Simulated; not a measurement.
CH7BGaNSe at 8 levels of theory: results, times and hardware

CH7BGaNSe has 12 atoms, and is taken here with a charge of +1 and with spin multiplicity 2. A run at the CCSD(T)/def2-TZVPP level (287 basis functions) needed 19 s, on one NVIDIA H100 GPU and 2 threads of an AMD EPYC 7R13 (Zen 3). Every run below took under a minute.

Neighbour distances include: C–Se 1.95 Å, B–Se 1.95 Å, Ga–B 2.10 Å, B–N 1.40 Å. Single points, computed with an electronic-structure code. Settings: unrestricted. Hardware for each run: one NVIDIA H100 GPU and 2 threads of an AMD EPYC 7R13 (Zen 3).

Method     Basis                       Energy (hartree)  Correlation energy (hartree)  Wall time  Notes
PBE-D4     def2-TZVPP (287 functions)  −4447.30288       –                             4.5 s
r²SCAN-D4  def2-TZVPP (287 functions)  −4448.01831       –                             6.0 s
B3LYP-D4   def2-TZVPP (287 functions)  −4448.22209       –                             4.1 s
PBE0-D4    def2-TZVPP (287 functions)  −4447.43076       –                             4.1 s
ωB97M-V    def2-TZVPP (287 functions)  −4447.80299       –                             6.0 s
B2PLYP     def2-TZVPP (287 functions)  −4447.25311       –                             4.0 s      21 frozen orbitals
MP2        def2-QZVPP (559 functions)  −4445.61358       −1.53810                      19 s       21 frozen orbitals
CCSD(T)    def2-TZVPP (287 functions)  −4445.02177       −1.03979                      19 s       21 frozen orbitals

No ratio to PBE-D4/def2-TZVPP is drawn for the higher levels, because of different settings or searches for a lower state.

The CCSD(T)/def2-TZVPP run was launched with:
    dft run in.yaml --threads 2 --pin off --events-out ev --progress --plain --max-ram 22528MiB --backend cuda --devices 0, --max-vram 18GiB

Times are wall-clock times, each measured once on a host shared with other jobs, which makes it rough. Other jobs may have used the GPU too. The program was a development build of December 2026, and later builds may differ in speed. Unless noted, its times include a search for a lower state from other starts. Results belong to these settings; their convergence is not shown here.
